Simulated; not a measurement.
# C5H6NOP at 3 levels of theory: results, times and hardware

C5H6NOP (SMILES Nc1ccpcc1O) has 14 atoms, and is taken here as neutral and with spin multiplicity 1. A run at the CCSD(T)/def2-SVP level (146 basis functions) finished in 66 s, on 2 threads of an Arm Neoverse V2. Every run below took under five minutes.

Neighbour distances include: C–P 1.75 to 1.76 Å, C–O 1.37 Å, C–N 1.38 Å, C–C 1.39 to 1.43 Å. Single points, computed with an electronic-structure code. Hardware for each run: 2 threads of an Arm Neoverse V2.
- MP2 (def2-TZVPP, 343 functions; 12 frozen orbitals): 22 s; energy −664.38445 hartree, correlation energy −1.38842 hartree
- CCSD(T) (def2-SVP, 146 functions; 12 frozen orbitals): 66 s; energy −663.72691 hartree, correlation energy −1.21567 hartree

No cost ratio is given, since the runs differ in settings.

Another geometry was used too. Neighbour distances include: C–P 1.73 to 1.74 Å, C–O 1.38 Å, C–N 1.38 Å, C–C 1.37 to 1.41 Å. Single point, computed with an electronic-structure code. Settings: def2-SVP (146 functions); no search from other starts. r²SCAN-D4 took 3.9 s on 2 threads of an Arm Neoverse V2. Result: energy −664.92213 hartree, HOMO–LUMO gap 3.50 eV.

The CCSD(T)/def2-SVP run was launched with `dft run input.yaml --threads 2 --pin off --max-ram 5220MiB --events-out events.jsonl --progress --plain --runs-dir runs`.

Each time is the wall time of a single run on a shared host, where other jobs can slow it. The program was a development build of December 2026, and later builds may differ in speed. Unless noted, its times include a search for a lower state from other starts. The results hold for the settings shown, and need not be converged.
